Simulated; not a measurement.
# How long does r²SCAN take for C5H8BrCl?

C5H8BrCl (SMILES CC=C(Br)CCCl) has 15 atoms, and is taken here as neutral and with spin multiplicity 1. A run at the r²SCAN-D4/def2-SVP level (160 basis functions) finished in 2.7 s, on 4 threads of an Arm Neoverse V1. Every run below took under ten seconds.

Neighbour distances: C–Br 1.93 Å, C–Cl 1.79 Å, C–C 1.32 to 1.52 Å, C–H 1.08 to 1.09 Å. Single points, run with an electronic-structure code. Hardware for each run: 4 threads of an Arm Neoverse V1.
- r²SCAN-D4 (def2-SVP, 160 functions; no search from other starts): 2.7 s; energy −3228.93401 hartree
- HF (STO-3G, 60 functions): 0.32 s; energy −3190.91457 hartree

No cost ratio is given, since the runs differ in settings.

The r²SCAN-D4/def2-SVP run was launched with `dft run input.yaml --threads 4 --pin off --max-ram 7830MiB --events-out events.jsonl --progress --plain --runs-dir runs`.

Each time is the wall time of a single run on a shared host, where other jobs can slow it. The program was a development build of December 2026, and later builds may differ in speed. Unless noted, its times include a search for a lower state from other starts. The results hold for the settings shown, and need not be converged.
